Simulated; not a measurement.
How long does r²SCAN take for C3H2LiN?

C3H2LiN has 7 atoms, and is taken here as neutral and with spin multiplicity 1. A run at the r²SCAN-D4/def2-SVP level (75 basis functions) needed 3.3 s, on 1 thread of an Arm Neoverse N1. Every run below took under ten seconds.

Neighbour distances include: C–N 1.15 Å, C–C 1.35 to 1.40 Å, Li–N 2.42 Å, Li–C 1.98 to 2.52 Å. Single points, run with an electronic-structure code. Each one ran with 1 thread of an Arm Neoverse N1.

Method     Basis                    Energy (hartree)  Wall time  Notes
r²SCAN-D4  def2-SVP (75 functions)  −177.50053        3.3 s      no search from other starts
HF         STO-3G (27 functions)    −174.37384        0.24 s

No ratio is drawn from the two times, since the runs differ in settings.

The r²SCAN-D4/def2-SVP run was launched with:
    dft run input.yaml --threads 1 --pin off --max-ram 2610MiB --events-out events.jsonl --progress --plain --runs-dir runs

Times are wall-clock times, each measured once on a host shared with other jobs, which makes it rough. The times of the program are those of a development build of December 2026. Unless noted, its times include a search for a lower state from other starts. The results hold for the settings shown, and need not be converged.
